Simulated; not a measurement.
# The cost of calculations on C7H5NS

C7H5NS (SMILES C#Cc1cnc(C=C)s1) has 14 atoms, and is taken here as neutral and with spin multiplicity 3, which need not be its ground state. A run at the PBE0/def2-SVPD level (227 basis functions) took 56 s, on 2 threads of an Intel Xeon at 2.5 GHz (Skylake/Cascade Lake). Every run below took under a minute.

Neighbour distances: C–S 1.73 to 1.74 Å, C–N 1.31 to 1.35 Å, C–C 1.21 to 1.46 Å, C–H 1.07 to 1.09 Å. Single point, run with an electronic-structure code. Settings: def2-SVPD (227 functions); unrestricted. PBE0 took 56 s on 2 threads of an Intel Xeon at 2.5 GHz (Skylake/Cascade Lake). Result: energy −721.64087 hartree.

Another geometry was used too. Neighbour distances: C–S 1.74 to 1.76 Å, C–N 1.29 to 1.34 Å, C–C 1.20 to 1.44 Å, C–H 1.05 to 1.08 Å. Single point, computed with an electronic-structure code. Settings: def2-SVP (155 functions); unrestricted; no search from other starts. r²SCAN-D4 took 15 s on 2 threads of an Intel Xeon at 2.5 GHz (Skylake/Cascade Lake). Result: energy −721.93553 hartree.

The PBE0/def2-SVPD run was launched with `dft run input.yaml --threads 2 --pin off --max-ram 5220MiB --events-out events.jsonl --progress --plain --runs-dir runs`.

Times are wall-clock times, each measured once on a host shared with other jobs, which makes it rough. The program was a development build of December 2026, and later builds may differ in speed. Unless noted, its times include a search for a lower state from other starts. The results hold for the settings shown, and need not be converged.
